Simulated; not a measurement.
# How long does CCSD(T) take for SiHSF2?

SiHSF2 (SMILES F[Si]F.[SH-]) has 5 atoms, and is taken here with a charge of −1 and with spin multiplicity 1. A run at the CCSD(T)/6-31G* level (70 basis functions) took 6.3 s, on 1 thread of an Intel Xeon at 2.5 GHz (Skylake/Cascade Lake). Every run below took under a minute.

Neighbour distances: Si–F 1.60 Å, S–H 1.35 Å. No bond of normal length joins HS and SiF2, which come within 2.39 Å. Single points, run with an electronic-structure code. Settings: 6-31G* (70 functions). Each run used 1 thread of an Intel Xeon at 2.5 GHz (Skylake/Cascade Lake).

| Method | Energy (hartree) | Correlation energy (hartree) | Wall time | Notes |
| --- | --- | --- | --- | --- |
| PBE-D4 | −887.51987 | – | 4.8 s |  |
| SVWN5 | −884.23818 | – | 2.6 s |  |
| B97M-V | −887.78397 | – | 11 s |  |
| HF | −885.96786 | – | 1.4 s |  |
| B3LYP | −888.06364 | – | 5.4 s |  |
| HSE06-D3(BJ) | −887.55267 | – | 7.5 s |  |
| PBE0 | −887.57131 | – | 6.3 s |  |
| B2PLYP | −887.60077 | – | 6.6 s | 12 frozen orbitals |
| MP2 | −886.50889 | −0.54103 | 1.8 s | 12 frozen orbitals |
| RPA@PBE | −886.76877 | −0.86485 | 11 s | 12 frozen orbitals |
| CCSD(T) | −886.54862 | −0.58076 | 6.3 s | 12 frozen orbitals |

At the same numerical settings on the same kind of machine, MP2 took about 0.27 times as long as B2PLYP. A ratio under one can come from fewer iterations or a quieter host. No ratio to B2PLYP is drawn for RPA@PBE or CCSD(T), because of different settings or searches for a lower state. MP2 gives 93 % of the correlation energy of CCSD(T).

The CCSD(T) run was launched with `dft run input.yaml --threads 1 --pin off --max-ram 2610MiB --events-out events.jsonl --progress --plain --runs-dir runs`.

Each time is the wall time of a single run on a shared host, where other jobs can slow it. The times of the program are those of a development build of December 2026. Unless noted, its times include a search for a lower state from other starts. Results belong to these settings; their convergence is not shown here.
